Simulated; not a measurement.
# C2H7GeNSi at 8 levels of theory: results, times and hardware

C2H7GeNSi (SMILES [SiH3]N=[C]1[CH2][GeH2]1) has 12 atoms, and is taken here as neutral and with spin multiplicity 1. A run at the CCSD(T)/def2-TZVPP level (281 basis functions) finished in 96 s, on 4 threads of an Intel Xeon 6975P-C (Granite Rapids).

Neighbour distances include: Ge–C 1.97 to 2.00 Å, Si–N 1.74 Å, C–N 1.24 Å, C–C 1.47 Å. Single points, run with an electronic-structure code. Each one ran with 4 threads of an Intel Xeon 6975P-C (Granite Rapids).

| Method | Basis | Energy (hartree) | Correlation energy (hartree) | HOMO–LUMO gap (eV) | Dipole (D) | Wall time | Notes |
| --- | --- | --- | --- | --- | --- | --- | --- |
| PBE-D4 | def2-TZVPP (281 functions) | −2501.03057 | – | 2.88 | 1.20 | 2.2 s | also forces |
| r²SCAN-D4 | def2-TZVPP (281 functions) | −2501.54839 | – | 3.23 | 1.28 | 3.2 s | also forces |
| B3LYP-D4 | def2-TZVPP (281 functions) | −2501.74956 | – | 4.59 | 1.41 | 4.2 s | also forces |
| PBE0-D4 | def2-TZVPP (281 functions) | −2501.12010 | – | 4.96 | – | 2.7 s |  |
| ωB97X-V | def2-TZVPP (281 functions) | −2501.37996 | – | 9.41 | – | 6.5 s |  |
| B2PLYP | def2-TZVPP (281 functions) | −2501.05261 | – | – | – | 6.5 s | 17 frozen orbitals |
| MP2 | def2-QZVPP (540 functions) | −2499.81612 | −1.21739 | – | – | 24 s | 17 frozen orbitals |
| CCSD(T) | def2-TZVPP (281 functions) | −2499.53260 | −0.99102 | – | – | 96 s | 17 frozen orbitals |

On like hardware and at like settings, r²SCAN-D4/def2-TZVPP took about 1.4 times as long as PBE-D4/def2-TZVPP, and B3LYP-D4/def2-TZVPP about 1.9 times. No ratio to PBE-D4/def2-TZVPP is drawn for the other higher levels, since the runs differ in settings.

The CCSD(T)/def2-TZVPP run was launched with `dft run in.yaml --threads 4 --pin off --events-out ev --progress --plain --max-ram 10444MiB`.

Each time is the wall time of a single run on a shared host, where other jobs can slow it. The program was a development build of December 2026, and later builds may differ in speed. Unless noted, its times include a search for a lower state from other starts. The results hold for the settings shown, and need not be converged.
